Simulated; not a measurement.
# Timings for Ba3Ge4: PBE and r²SCAN

The system is a periodic cell of composition Ba3Ge4. A relaxation of cell and atoms at the r²SCAN level (28 atoms, 4×4×4 k mesh) finished in 14 min, on 4 threads of an Arm Neoverse V1.

Starting cell: 28 atoms, space group Cmmm, edges of 8.559, 8.559 and 12.189 Å, angles of 90°, 90° and 91.9°, 31.87 Å³ per atom. Relaxations of cell and atoms, computed with an electronic-structure code. Settings: a 4×4×4 k mesh; no spin polarisation.
- PBE (plane waves to 420 eV with PAW): 24 min on 1 thread of an AMD EPYC 9R45 (Zen 5); relaxed volume 31.87 Å³/atom, no gap
- r²SCAN (plane waves to 500 eV with PAW): 14 min on 4 threads of an Arm Neoverse V1; relaxed volume 31.58 Å³/atom, gap 0.10 eV

No cost ratio is given, since the runs differ in hardware and settings.

The r²SCAN run was launched with `dft run input.yaml --threads 4 --pin off --max-ram 8192MiB --backend cpu --events-out ev --progress --plain --runs-dir out`.

Times are wall-clock times, each measured once on a host shared with other jobs, which makes it rough. The times of the program are those of a development build of December 2026. Gaps are read on the k mesh, which can miss the band edges. Results belong to these settings; their convergence is not shown here.
